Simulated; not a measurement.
# What PBE and B3LYP cost for Si14H22

Si14H22 has 36 atoms, and is taken here with a charge of −1 and with spin multiplicity 2. A run at the B3LYP-D4/def2-TZVP level (650 basis functions) took 9.0 s, on one NVIDIA H100 GPU and 2 threads of an AMD EPYC 7R13 (Zen 3), building on an earlier run.

Neighbour distances: Si–Si 2.35 to 2.38 Å, Si–H 1.50 to 1.51 Å. Single points, run with an electronic-structure code. Settings: def2-TZVP (650 functions); unrestricted; no search from other starts; density fitting. Each run used one NVIDIA H100 GPU and 2 threads of an AMD EPYC 7R13 (Zen 3).

| Method | Energy (hartree) | Wall time | Notes |
| --- | --- | --- | --- |
| PBE-D4 | −4064.33569 | 7.5 s | started from an earlier run |
| r²SCAN-D4 | −4066.02840 | 7.5 s | started from an earlier run |
| HF | −4058.04521 | 7.0 s | started from an earlier run |
| B3LYP-D4 | −4066.75390 | 9.0 s | started from an earlier run |
| HSE06-D4 | −4064.64302 | 7.5 s | started from an earlier run |
| PBE0-D4 | −4064.73887 | 6.0 s |  |

No ratio to PBE-D4 is drawn for the higher levels, because of different settings or a start from an earlier run.

The B3LYP-D4 run was launched with `dft run in.yaml --threads 2 --pin off --events-out ev --progress --plain --max-ram 22528MiB --backend cuda --devices 0, --max-vram 18GiB`.

Times are wall-clock times, each measured once on a shared host, where other jobs can slow it. Other jobs may have used the GPU too. The program was a development build of December 2026, and later builds may differ in speed. Results belong to these settings; their convergence is not shown here.
